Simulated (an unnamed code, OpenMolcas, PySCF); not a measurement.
# MgO at 12 levels of theory: results, times and hardware

MgO (SMILES [O][Mg+]) has 2 atoms, and is taken here with a charge of +1 and with spin multiplicity 2. A geometry optimisation at the MP2/def2-TZVPP level (63 basis functions) took 21 s in the unnamed code, on 1 thread of an Intel Xeon at 2.5 GHz (Skylake/Cascade Lake).

Neighbour distances at the start: Mg–O 1.82 Å. Geometry optimisations, computed with the unnamed code. Settings: unrestricted.

| Method | Basis | Energy (hartree) | Correlation energy (hartree) | Wall time | Hardware | Notes |
| --- | --- | --- | --- | --- | --- | --- |
| PBE-D4 | def2-TZVPP (63 functions) | −274.76393 | – | 20 s | 1 thread, Intel Xeon at 2.5 GHz (Skylake/Cascade Lake) |  |
| r²SCAN-D4 | def2-TZVPP (63 functions) | −274.90602 | – | 18 s | 1 thread, Intel Xeon at 2.5 GHz (Skylake/Cascade Lake) |  |
| B3LYP-D4 | def2-TZVPP (63 functions) | −274.98534 | – | 18 s | 1 thread, Intel Xeon at 2.5 GHz (Skylake/Cascade Lake) |  |
| B2PLYP | def2-TZVPP (63 functions) | −274.85637 | – | 34 s | 1 thread, Intel Xeon at 2.5 GHz (Skylake/Cascade Lake) | 2 frozen orbitals |
| MP2 | def2-TZVPP (63 functions) | −274.55805 | −0.36592 | 21 s | 1 thread, Intel Xeon at 2.5 GHz (Skylake/Cascade Lake) | 2 frozen orbitals |
| CCSD(T) | cc-pV(T+d)Z | −274.47408 | −0.27615 | 1.7 min | 2 threads, AMD EPYC (Zen 3) | 2 frozen orbitals |

No ratio to PBE-D4/def2-TZVPP is drawn for the higher levels, because of different hardware or settings or possibly different numbers of steps.

Another geometry was used too. Neighbour distances: Mg–O 1.64 Å. Single points, run with PySCF 2.14.0. Settings: STO-3G (14 functions); unrestricted. Each run used 1 thread of an Intel Xeon Platinum 8259CL (Cascade Lake).

| Method | Energy (hartree) | Correlation energy (hartree) | Notes |
| --- | --- | --- | --- |
| PBE | −271.27036 | – |  |
| r²SCAN | −271.43137 | – |  |
| B3LYP | −271.48297 | – |  |
| B2PLYP | −271.29289 | – | 2 frozen orbitals |
| MP2 | −270.82047 | −0.04330 | 2 frozen orbitals |
| CISD | −270.83155 | −0.05438 | 2 frozen orbitals |
| CCSD(T) | −270.83562 | −0.05845 | 2 frozen orbitals |
| CCSDT | −270.83639 | −0.05922 | 2 frozen orbitals |

CCSDT lies 0.77 millihartree below CCSD(T).

The geometry is the same as just above. Single points, computed with OpenMolcas 26.06. Settings: STO-3G (14 functions); unrestricted. Hardware for each run: 1 thread of an Arm Neoverse V1.

| Method | Energy (hartree) |
| --- | --- |
| PBE | −271.27036 |
| r²SCAN | −271.43141 |
| HF | −270.77717 |
| B3LYP | −271.48296 |

The MP2/def2-TZVPP run was launched with `dft run input.yaml --threads 1 --pin off --max-ram 2560MiB --backend cpu --events-out ev --progress --plain --runs-dir out`.

Each time is the wall time of a single run on a shared host, where other jobs can slow it. The unnamed code was a development build of December 2026, and later builds may differ in speed. Unless noted, its times include a search for a lower state from other starts. Results belong to these settings; their convergence is not shown here.
